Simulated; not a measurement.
# Timings for Si6H3: PBE, CCSD(T) and more

Si6H3 has 9 atoms, and is taken here with a charge of +1 and with spin multiplicity 1. A run at the CCSD(T)/def2-TZVPP level (294 basis functions) finished in 8.8 min, on 4 threads of an Arm Neoverse V2, building on an earlier run.

Neighbour distances: Si–Si 2.31 to 2.70 Å, Si–H 1.48 to 1.49 Å. Single points, computed with an electronic-structure code. Settings: no search from other starts. Each one ran with 4 threads of an Arm Neoverse V2.

| Method | Basis | Energy (hartree) | Correlation energy (hartree) | HOMO–LUMO gap (eV) | Wall time | Notes |
| --- | --- | --- | --- | --- | --- | --- |
| PBE-D4 | def2-TZVP (240 functions) | −1737.68929 | – | 2.33 | 3.4 s | started from an earlier run; also forces |
| r²SCAN-D4 | def2-TZVP (240 functions) | −1738.38288 | – | 2.51 | 6.5 s | started from an earlier run |
| HF | 6-31G (84 functions) | −1734.68341 | – | 8.08 | 0.50 s |  |
| BHLYP-D4 | def2-TZVP (240 functions) | −1738.52276 | – | 5.39 | 4.9 s | started from an earlier run |
| PBE0-D4 | def2-TZVP (240 functions) | −1737.83209 | – | 3.83 | 6.0 s | started from an earlier run |
| r²SCAN0-D4 | def2-TZVP (240 functions) | −1738.35239 | – | 3.93 | 8.0 s | started from an earlier run |
| MP2 | def2-TZVP (240 functions) | −1735.73934 | −0.67828 | – | 3.8 s | 30 frozen orbitals; started from an earlier run |
| RPA@PBE | def2-TZVP (240 functions) | −1736.13748 | −1.15567 | – | 5.5 s | 30 frozen orbitals; started from an earlier run |
| CCSD(T) | def2-TZVPP (294 functions) | −1735.84148 | −0.77958 | – | 8.8 min | 30 frozen orbitals; started from an earlier run |

No ratio to PBE-D4/def2-TZVP is drawn for the higher levels, since the runs differ in settings.

The CCSD(T)/def2-TZVPP run was launched with `dft run in.yaml --threads 4 --pin off --events-out ev --progress --plain --max-ram 4787MiB`.

Each time is the wall time of a single run on a shared host, where other jobs can slow it. The program was a development build of December 2026, and later builds may differ in speed. Results belong to these settings; their convergence is not shown here.
